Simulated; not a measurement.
# Timings for WPdSi5: PBE and r²SCAN

The system is a crystal of composition WPdSi5. A run at the r²SCAN level (14 atoms, 4×4×12 k mesh) needed 83 s, on 1 thread of an Intel Xeon at 2.7 GHz. Every run below took under five minutes.

Cell: 14 atoms, space group Cmmm, edges of 8.330, 8.330 and 3.075 Å, angles of 90°, 90° and 97°, 15.13 Å³ per atom. Single points with forces and stress, run with an electronic-structure code. Settings: a 4×4×12 k mesh; no spin polarisation. Hardware for each run: 1 thread of an Intel Xeon at 2.7 GHz.
- PBE (plane waves to 420 eV with PAW; also bands on a path, DOS, populations and fields on a grid): 2.9 min; no gap, pressure 0.0 GPa, largest force 0.002 eV/Å
- r²SCAN (plane waves to 500 eV with PAW): 83 s; no gap, pressure −3.3 GPa, largest force 0.130 eV/Å

No ratio is drawn from the two times, since the runs differ in settings.

The r²SCAN run was launched with `dft run input.yaml --threads 1 --pin off --max-ram 2560MiB --backend cpu --events-out ev --progress --plain --runs-dir out`.

Times are wall-clock times, each measured once on a shared host, where other jobs can slow it. The times of the program are those of a development build of December 2026. The results hold for the settings shown, and need not be converged.
